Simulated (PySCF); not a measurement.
# The cost of calculations on C2H5BF3O

C2H5BF3O (SMILES C[BH2-]OC(F)(F)F) has 12 atoms, and is taken here with a charge of −1 and with spin multiplicity 1. An NMR calculation at the PBE0/pcSseg-1 level (144 basis functions) needed 19 s in PySCF, on 1 thread of an Arm Neoverse V1.

Neighbour distances include: C–F 1.39 Å, C–O 1.24 Å, B–O 1.63 Å, B–C 1.63 Å. NMR calculations with field gradients, computed with PySCF 2.14.0 (with in-house routines). Settings: pcSseg-1 (144 functions); density fitting. Hardware for each run: 1 thread of an Arm Neoverse V1.

| Method | Mean C shielding (ppm) | Mean H shielding (ppm) | HOMO–LUMO gap (eV) | Wall time | Notes |
| --- | --- | --- | --- | --- | --- |
| PBE0 | 119.2 | 30.73 | 9.01 | 19 s | also fields on a grid |
| X3LYP | 113.2 | 30.84 | 8.56 | 15 s |  |

No cost ratio is given, since the runs differ in settings.

Times are wall-clock times, each measured once on a shared host, where other jobs can slow it. The results hold for the settings shown, and need not be converged.
